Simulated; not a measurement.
# AlSiHSeO at 2 levels of theory: results, times and hardware

AlSiHSeO has 5 atoms, and is taken here as neutral and with spin multiplicity 1. A run at the r²SCAN-D4/def2-SVP level (87 basis functions) finished in 1.6 s, on 2 threads of an AMD EPYC 7R43 (Zen 3).

Neighbour distances: Al–Se 2.19 Å, Si–O 1.67 Å, Al–O 1.65 Å, Si–H 1.49 Å. Single points, run with an electronic-structure code. Each run used 2 threads of an AMD EPYC 7R43 (Zen 3).

| Method | Basis | Energy (hartree) | HOMO–LUMO gap (eV) | Wall time | Notes |
| --- | --- | --- | --- | --- | --- |
| r²SCAN-D4 | def2-SVP (87 functions) | −3008.75174 | 2.31 | 1.6 s | no search from other starts |
| HF | STO-3G (42 functions) | −2972.62012 | – | 0.27 s |  |

No cost ratio is given, since the runs differ in settings.

The r²SCAN-D4/def2-SVP run was launched with `dft run input.yaml --threads 2 --pin off --max-ram 4350MiB --events-out events.jsonl --progress --plain --runs-dir runs`.

Times are wall-clock times, each measured once on a shared host, where other jobs can slow it. The times of the program are those of a development build of December 2026. Unless noted, its times include a search for a lower state from other starts. The results hold for the settings shown, and need not be converged.
